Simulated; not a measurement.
What BLYP and CCSD(T) cost for C2H7GeIn

C2H7GeIn (SMILES C=[C]([GeH3])[InH2]) has 11 atoms, and is taken here as neutral and with spin multiplicity 1. A run at the CCSD(T)/def2-TZVPP level (258 basis functions) finished in 3.7 min, on 4 threads of an AMD EPYC 7B13 (Zen 3). Every run below took under five minutes.

Neighbour distances include: In–C 2.15 Å, Ge–C 1.94 Å, C–C 1.34 Å, In–H 1.72 to 1.73 Å. Single points, run with an electronic-structure code. Settings: core potential. Each one ran with 4 threads of an AMD EPYC 7B13 (Zen 3).

Method        Basis                       Energy (hartree)  Correlation energy (hartree)  HOMO–LUMO gap (eV)  Dipole (D)  Wall time  Notes
BLYP-D4       def2-TZVPP (258 functions)  −2347.49840       –                             3.41                –           2.5 s
revPBE-D4     def2-TZVPP (258 functions)  −2347.40776       –                             3.54                –           2.0 s
B97M-V        def2-TZVPP (258 functions)  −2347.14277       –                             3.77                –           7.5 s
r²SCAN-D4     def2-TZVPP (258 functions)  −2347.53016       –                             3.90                0.63        4.6 s      also forces
CAM-B3LYP-D4  def2-TZVPP (258 functions)  −2347.57616       –                             7.44                –           4.1 s
HSE06-D4      def2-TZVPP (258 functions)  −2347.15314       –                             4.58                –           3.5 s
PBE0-D4       def2-TZVPP (258 functions)  −2347.15992       –                             5.33                –           3.6 s
B2PLYP        def2-TZVPP (258 functions)  −2346.85612       –                             –                   –           6.0 s      15 frozen orbitals
MP2           def2-QZVPP (495 functions)  −2345.75232       −1.35608                      –                   –           26 s       15 frozen orbitals
RPA@PBE       def2-TZVPP (258 functions)  −2345.69087       −1.41305                      –                   –           6.0 s      15 frozen orbitals
CCSD(T)       def2-TZVPP (258 functions)  −2345.29942       −0.95003                      –                   –           3.7 min    15 frozen orbitals

On like hardware and at like settings, B2PLYP/def2-TZVPP took about 2.4 times as long as BLYP-D4/def2-TZVPP, RPA@PBE/def2-TZVPP about 2.4 times and CCSD(T)/def2-TZVPP about 88 times. No ratio to BLYP-D4/def2-TZVPP is drawn for r²SCAN-D4/def2-TZVPP or MP2/def2-QZVPP, since the runs differ in settings.

The CCSD(T)/def2-TZVPP run was launched with:
    dft run in.yaml --threads 4 --pin off --events-out ev --progress --plain --max-ram 10444MiB

Each time is the wall time of a single run on a host shared with other jobs, which makes it rough. The times of the program are those of a development build of December 2026. Unless noted, its times include a search for a lower state from other starts. The results hold for the settings shown, and need not be converged.
